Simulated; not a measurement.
# How long does CCSD(T) take for CH3ClF2Ti?

CH3ClF2Ti (SMILES [CH3][Ti]([F])([F])[Cl]) has 8 atoms, and is taken here as neutral and with spin multiplicity 1. A run at the CCSD(T)/def2-TZVPP level (241 basis functions) took 4.5 min, on 4 threads of an Arm Neoverse V1. Every run below took under five minutes.

Neighbour distances: Ti–Cl 2.19 Å, Ti–F 1.75 Å, Ti–C 2.03 Å, C–H 1.09 Å. Single points, computed with an electronic-structure code. Hardware for each run: 4 threads of an Arm Neoverse V1.

| Method | Basis | Energy (hartree) | Correlation energy (hartree) | HOMO–LUMO gap (eV) | Dipole (D) | Wall time | Notes |
| --- | --- | --- | --- | --- | --- | --- | --- |
| LDA | def2-TZVPP (241 functions) | −1544.45929 | – | 3.41 | – | 1.6 s |  |
| BLYP-D4 | def2-TZVPP (241 functions) | −1549.63167 | – | 3.52 | – | 2.9 s |  |
| B97M-V | def2-TZVPP (241 functions) | −1549.21382 | – | 4.16 | – | 12 s |  |
| r²SCAN-D4 | def2-TZVPP (241 functions) | −1549.46080 | – | 3.98 | 1.48 | 7.0 s | also forces |
| HSE06-D4 | def2-TZVPP (241 functions) | −1548.99044 | – | 5.30 | – | 4.5 s |  |
| PBE0-D4 | def2-TZVPP (241 functions) | −1549.01708 | – | 6.09 | – | 4.1 s |  |
| r²SCAN0-D4 | def2-TZVPP (241 functions) | −1549.37986 | – | 6.40 | – | 7.5 s |  |
| B2PLYP | def2-TZVPP (241 functions) | −1549.17536 | – | – | – | 7.5 s | 13 frozen orbitals |
| MP2 | def2-QZVPP (424 functions) | −1548.17546 | −1.41396 | – | – | 21 s | 13 frozen orbitals |
| RPA@PBE | def2-TZVPP (241 functions) | −1548.63407 | −2.03129 | – | – | 8.0 s | 13 frozen orbitals |
| CCSD(T) | def2-TZVPP (241 functions) | −1548.10525 | −1.38290 | – | – | 4.5 min | 13 frozen orbitals |

At the same numerical settings on the same kind of machine, B2PLYP/def2-TZVPP took about 4.7 times as long as LDA/def2-TZVPP, RPA@PBE/def2-TZVPP about 5.0 times and CCSD(T)/def2-TZVPP about 170 times. No ratio to LDA/def2-TZVPP is drawn for r²SCAN-D4/def2-TZVPP or MP2/def2-QZVPP, since the runs differ in settings.

The CCSD(T)/def2-TZVPP run was launched with `dft run in.yaml --threads 4 --pin off --events-out ev --progress --plain --max-ram 10444MiB`.

Times are wall-clock times, each measured once on a host shared with other jobs, which makes it rough. The program was a development build of December 2026, and later builds may differ in speed. Unless noted, its times include a search for a lower state from other starts. The results hold for the settings shown, and need not be converged.
